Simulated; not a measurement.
# AlSi48C48 at 2 levels of theory: results, times and hardware

The system is a supercell of composition AlSi48C48. A run at the HSE06 level (97 atoms, 1×1×1 shifted k mesh) finished in 29 s, on one NVIDIA GB200 GPU and 8 threads of an Arm Neoverse V2. Every run below took under five minutes.

Cell: 97 atoms, edges of 9.234, 10.663 and 10.076 Å, angles of 90°, 10.23 Å³ per atom. Single point with forces, populations and analysis of states, run with an electronic-structure code. Settings: plane waves to 420 eV with PAW; a 1×1×1 shifted k mesh; spin-polarised; symmetry off. HSE06 took 29 s on one NVIDIA GB200 GPU and 8 threads of an Arm Neoverse V2. Result: largest force 0.330 eV/Å.

At one k point in this cell, the results of HSE06 may be off.

Another structure of this composition, at the start: 97 atoms, edges of 10.718, 10.718 and 10.129 Å, angles of 90°, 90° and 120°, 10.39 Å³ per atom. Relaxation of the atoms, computed with an electronic-structure code. Settings: plane waves to 420 eV with PAW (an earlier set); a 1×1×1 shifted k mesh; spin-polarised; total moment held. PBE took 1.7 min on 8 threads of an Arm Neoverse V2. Result: gap 0.12 eV, net moment 1.00 μB.

The HSE06 run was launched with `dft run in.yaml --threads 8 --pin off --max-ram 118750MiB --runs-dir r --events-out ev --progress --plain --backend cuda --devices 0, --max-vram 170GiB`.

Times are wall-clock times, each measured once on a host shared with other jobs, which makes it rough. Other jobs may have used the GPU too. The program was a development build of December 2026, and later builds may differ in speed. With spin, its times can include a search for a lower state. Gaps lie between the cell's highest filled and lowest empty level on the k mesh. The results hold for the settings shown, and need not be converged.
